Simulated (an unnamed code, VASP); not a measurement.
# The cost of calculations on LiO2

The system is a crystal of composition LiO2. A run at the PBE0 level (3 atoms, 6×6×6 k mesh) needed 4.8 s in the unnamed code, on 4 threads of an Arm Neoverse V1.

Cell: 3 atoms, space group Fm-3m, edges of 3.316 Å, angles of 60°, 8.59 Å³ per atom. Single points with forces and stress, run with the unnamed code. Settings: no spin polarisation.
- PBE (plane waves to 420 eV with PAW; 6×6×6 mesh; also populations and fields on a grid): 0.35 s on 4 threads of an Arm Neoverse V1; no gap, pressure −3.0 GPa
- r²SCAN-D3(BJ)-ATM (plane waves to 500 eV with PAW; 8×8×8 mesh): 1.3 s on 4 threads of an Arm Neoverse N1; no gap, pressure −8.0 GPa
- HF (plane waves to 420 eV with PAW; 6×6×6 mesh; also DOS and populations): 6.3 s on 4 threads of an Arm Neoverse V1; no gap, pressure −16.2 GPa
- PBE0 (plane waves to 420 eV with PAW; 6×6×6 mesh; also DOS and populations): 4.8 s on 4 threads of an Arm Neoverse V1; no gap, pressure −9.6 GPa

With matching settings and hardware, PBE0 took about 0.76 times as long as HF. A ratio under one can come from fewer iterations or a quieter host.

The cell is the same as above. Single points, run with VASP 6.6.1. Settings: plane waves to 520 eV with PAW (Li_sv, O); no spin polarisation.
- PBE (18×18×18 mesh): no gap
- r²SCAN (8×8×8 mesh): no gap

The PBE0 run was launched with `dft run input.yaml --threads 4 --pin off --max-ram 8192MiB --backend cpu --events-out ev --progress --plain --runs-dir out`.

Each time is the wall time of a single run on a host shared with other jobs, which makes it rough. The times of the unnamed code are those of a development build of December 2026. Results belong to these settings; their convergence is not shown here.
